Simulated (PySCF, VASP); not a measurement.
How long does G₀W₀@PBE0 take for CH2O?

The system is CH2O in a periodic box. A run at the G₀W₀@PBE0 level (4 atoms, 1×1×1 k mesh) finished in 11 s in PySCF, on 2 threads of an Intel Xeon at 2.7 GHz, building on an earlier run.

Cell: 4 atoms, edges of 11.000 Å, angles of 90°. Single points, computed with PySCF 2.14.0. Settings: Gaussian basis pob-tzvp-rev2 (all-electron); a 1×1×1 k mesh; no spin polarisation; integrals read from an earlier run. Hardware for each run: 2 threads of an Intel Xeon at 2.7 GHz.

Method     Gap (eV)  Correlation energy (eV/atom)  Wall time  Notes
RPA@PBE    –         −3.281                        11 s       2 frozen bands; time includes a second solve with a finite-size correction
G₀W₀@PBE0  12.38     –                             11 s       2 frozen bands

No cost ratio is given, because of a start from an earlier run. The 12.38 eV of G₀W₀@PBE0 is a quasiparticle gap; its starting point has 6.78 eV.

Another structure of this composition: 4 atoms, edges of 12.495, 12.995 and 13.495 Å, angles of 90°. Single points with forces and stress, computed with VASP 6.6.1. Settings: plane waves to 400 eV with PAW (C, H, O); a 1×1×1 k mesh; no spin polarisation; symmetry off. Each one ran with 4 MPI ranks on an AMD EPYC 9R45 (Zen 5).

Method        Gap (eV)  Largest force (eV/Å)  Notes
PBE           3.52      0.028
HSE06-D3(BJ)  5.60      1.047                 PRECFOCK = Fast

From PBE to HSE06-D3(BJ) the gap goes from 3.52 to 5.60 eV.

The G₀W₀@PBE0 run was launched with:
    OMP_NUM_THREADS=2 python -u run.py > log

Times are wall-clock times, each measured once on a host shared with other jobs, which makes it rough. Gaps lie between the cell's highest filled and lowest empty level on the k mesh. The results hold for the settings shown, and need not be converged.
